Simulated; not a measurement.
The cost of calculations on Mg2O2

Mg2O2 has 4 atoms, and is taken here as neutral and with spin multiplicity 3, which need not be its ground state. A run at the RPA@PBE/def2-TZVP level (126 basis functions) took 2.0 s, on 4 threads of an Arm Neoverse V2, building on an earlier run. Every run below took under a minute.

Neighbour distances: Mg–Mg 2.81 Å, Mg–O 1.88 Å. Single points, computed with an electronic-structure code. Settings: unrestricted; no search from other starts. Hardware for each run: 4 threads of an Arm Neoverse V2.

Method      Basis                      Energy (hartree)  Correlation energy (hartree)  Wall time  Notes
LDA         def2-TZVP (126 functions)  −547.72951        –                             0.65 s     started from an earlier run
PBE-D4      def2-TZVP (126 functions)  −550.28525        –                             1.6 s      started from an earlier run
B97M-V      def2-TZVP (126 functions)  −550.54045        –                             4.7 s      started from an earlier run
r²SCAN-D4   def2-TZVP (126 functions)  −550.55983        –                             3.0 s      started from an earlier run
HF          6-31G (44 functions)       −548.87133        –                             0.90 s
BHLYP-D4    def2-TZVP (126 functions)  −550.58926        –                             3.8 s      started from an earlier run
r²SCANh-D4  def2-TZVP (126 functions)  −550.53822        –                             3.5 s      started from an earlier run
ωB97X-V     def2-TZVP (126 functions)  −550.52172        –                             12 s       started from an earlier run
MP2         def2-TZVP (126 functions)  −549.82785        −0.83339                      2.6 s      4 frozen orbitals; started from an earlier run
RPA@PBE     def2-TZVP (126 functions)  −550.25977        −1.32758                      2.0 s      4 frozen orbitals; started from an earlier run

No ratio to PBE-D4/def2-TZVP is drawn for the higher levels, because of a start from an earlier run. ⟨S²⟩ of the unrestricted determinant reaches 3.00, against 2.00 for a pure spin state.

The RPA@PBE/def2-TZVP run was launched with:
    dft run in.yaml --threads 4 --pin off --events-out ev --progress --plain --max-ram 3916MiB

Each time is the wall time of a single run on a shared host, where other jobs can slow it. The times of the program are those of a development build of December 2026. Results belong to these settings; their convergence is not shown here.
